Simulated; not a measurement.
# Mg5Zn at 2 levels of theory: results, times and hardware

The system is a crystal of composition Mg5Zn. A relaxation of cell and atoms at the r²SCAN level (6 atoms, 6×6×4 k mesh) finished in 55 s, on 1 thread of a virtual AMD Turin (Zen 5). Every run below took under a minute.

Starting cell: 6 atoms, space group P6/mmm, edges of 5.694, 5.694 and 4.573 Å, angles of 90°, 90° and 120°, 21.40 Å³ per atom. Relaxations of cell and atoms, computed with an electronic-structure code. Settings: a 6×6×4 k mesh; no spin polarisation.
- PBE (plane waves to 420 eV with PAW): 33 s on 1 thread of an Arm Neoverse V1; relaxed volume 24.84 Å³/atom, no gap
- r²SCAN (plane waves to 500 eV with PAW): 55 s on 1 thread of a virtual AMD Turin (Zen 5); relaxed volume 24.05 Å³/atom, no gap

No cost ratio is given, since the runs differ in hardware and settings.

The r²SCAN run was launched with `dft run input.yaml --threads 1 --pin off --max-ram 3072MiB --backend cpu --events-out ev --progress --plain --runs-dir out`.

Each time is the wall time of a single run on a host shared with other jobs, which makes it rough. The program was a development build of December 2026, and later builds may differ in speed. Results belong to these settings; their convergence is not shown here.
